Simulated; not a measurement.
What HF and r²SCAN cost for C6H6O2

C6H6O2 (SMILES C#CC(=O)OC(=C)C) has 14 atoms, and is taken here as neutral and with spin multiplicity 1. A run at the r²SCAN-D4/def2-SVP level (142 basis functions) needed 1.5 s, on 4 threads of an Arm Neoverse V2. Every run below took under ten seconds.

Neighbour distances: C–O 1.20 to 1.39 Å, C–C 1.20 to 1.49 Å, C–H 1.05 to 1.09 Å. Single points, run with an electronic-structure code. Hardware for each run: 4 threads of an Arm Neoverse V2.

Method     Basis                     Energy (hartree)  Wall time  Notes
r²SCAN-D4  def2-SVP (142 functions)  −382.10123        1.5 s      no search from other starts
HF         STO-3G (46 functions)     −375.45863        0.16 s

No ratio is drawn from the two times, since the runs differ in settings.

The r²SCAN-D4/def2-SVP run was launched with:
    dft run input.yaml --threads 4 --pin off --max-ram 8700MiB --events-out events.jsonl --progress --plain --runs-dir runs

Each time is the wall time of a single run on a host shared with other jobs, which makes it rough. The times of the program are those of a development build of December 2026. Unless noted, its times include a search for a lower state from other starts. Results belong to these settings; their convergence is not shown here.
